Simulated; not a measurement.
# Timings for InGaGeH3Cl: HF and r²SCAN

InGaGeH3Cl has 7 atoms, and is taken here as neutral and with spin multiplicity 1. A run at the r²SCAN-D4/def2-SVP level (123 basis functions) finished in 2.6 s, on 2 threads of an Intel Xeon Platinum 8488C (Sapphire Rapids). Every run below took under ten seconds.

Neighbour distances: In–Ge 3.05 Å, In–Cl 2.67 Å, Ga–Cl 2.37 Å, Ge–H 1.63 to 1.76 Å. No bond of normal length joins InGaGeH2Cl and H, which come within 1.91 Å. Single points, run with an electronic-structure code. Hardware for each run: 2 threads of an Intel Xeon Platinum 8488C (Sapphire Rapids).

| Method | Basis | Energy (hartree) | HOMO–LUMO gap (eV) | Wall time | Notes |
| --- | --- | --- | --- | --- | --- |
| r²SCAN-D4 | def2-SVP (123 functions) | −4653.42277 | 3.20 | 2.6 s | no search from other starts; core potential |
| HF | STO-3G (75 functions) | −10091.70174 | – | 7.2 s |  |

No ratio is drawn from the two times, since the runs differ in settings.

The r²SCAN-D4/def2-SVP run was launched with `dft run input.yaml --threads 2 --pin off --max-ram 4350MiB --events-out events.jsonl --progress --plain --runs-dir runs`.

Times are wall-clock times, each measured once on a shared host, where other jobs can slow it. The times of the program are those of a development build of December 2026. Unless noted, its times include a search for a lower state from other starts. Results belong to these settings; their convergence is not shown here.
